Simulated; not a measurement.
# The cost of calculations on C2H3NSi

C2H3NSi (SMILES [SiH3]C1=C=N1) has 7 atoms, and is taken here as neutral and with spin multiplicity 1. A run at the CCSD(T)/def2-TZVPP level (177 basis functions) finished in 37 s, on 2 threads of an Arm Neoverse V1. Every run below took under a minute.

Neighbour distances: Si–C 1.86 Å, C–N 1.30 to 1.38 Å, C–C 1.41 Å, Si–H 1.48 Å. Single points, computed with an electronic-structure code. Settings: def2-TZVPP (177 functions). Hardware for each run: 2 threads of an Arm Neoverse V1.

| Method | Energy (hartree) | Correlation energy (hartree) | HOMO–LUMO gap (eV) | Wall time | Notes |
| --- | --- | --- | --- | --- | --- |
| PBE-D4 | −421.85017 | – | – | 1.9 s |  |
| r²SCAN-D4 | −422.05661 | – | – | 3.9 s |  |
| B3LYP-D4 | −422.19401 | – | – | 2.7 s |  |
| PBE0-D4 | −421.88319 | – | 5.17 | 2.5 s |  |
| ωB97M-V | −422.09980 | – | – | 9.0 s |  |
| CCSD(T) | −421.43997 | −0.64743 | – | 37 s | 8 frozen orbitals |

On like hardware and at like settings, r²SCAN-D4 took about 2.0 times as long as PBE-D4, ωB97M-V about 4.7 times and CCSD(T) about 19 times.

The CCSD(T) run was launched with `dft run in.yaml --threads 2 --pin off --events-out ev --progress --plain --max-ram 4352MiB`.

Each time is the wall time of a single run on a host shared with other jobs, which makes it rough. The times of the program are those of a development build of December 2026. Unless noted, its times include a search for a lower state from other starts. The results hold for the settings shown, and need not be converged.
